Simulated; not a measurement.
Si3S4 at 9 levels of theory: results, times and hardware

Si3S4 has 7 atoms, and is taken here as neutral and with spin multiplicity 1. A run at the CCSD(T)/def2-SVP level (126 basis functions) needed 9.0 s, on 4 threads of an Arm Neoverse V1, building on an earlier run.

Neighbour distances: Si–S 2.15 to 2.21 Å. Single points, run with an electronic-structure code. Settings: no search from other starts. Hardware for each run: 4 threads of an Arm Neoverse V1.

Method     Basis                      Energy (hartree)  Correlation energy (hartree)  HOMO–LUMO gap (eV)  Wall time  Notes
BLYP-D4    def2-TZVP (259 functions)  −2461.57255       –                             2.64                4.0 s      started from an earlier run
PBE-D4     def2-TZVP (259 functions)  −2460.45118       –                             2.63                4.1 s      started from an earlier run
B97M-V     def2-TZVP (259 functions)  −2460.91384       –                             3.03                18 s       started from an earlier run
r²SCAN-D4  def2-TZVP (259 functions)  −2461.35793       –                             2.87                11 s       started from an earlier run
HF         STO-3G (63 functions)      −2429.64438       –                             10.54               0.35 s
PBE0-D4    def2-TZVP (259 functions)  −2460.64248       –                             4.32                10 s       started from an earlier run
MP2        def2-TZVP (259 functions)  −2458.16072       −0.97148                      –                   8.0 s      35 frozen orbitals; started from an earlier run
RPA@PBE    def2-TZVP (259 functions)  −2458.70808       −1.62121                      –                   9.5 s      35 frozen orbitals; started from an earlier run
CCSD(T)    def2-SVP (126 functions)   −2457.16304       −0.84108                      –                   9.0 s      35 frozen orbitals; started from an earlier run

No ratio to PBE-D4/def2-TZVP is drawn for the higher levels, because of different settings or a start from an earlier run.

The CCSD(T)/def2-SVP run was launched with:
    dft run in.yaml --threads 4 --pin off --events-out ev --progress --plain --max-ram 4787MiB

Each time is the wall time of a single run on a host shared with other jobs, which makes it rough. The program was a development build of December 2026, and later builds may differ in speed. The results hold for the settings shown, and need not be converged.
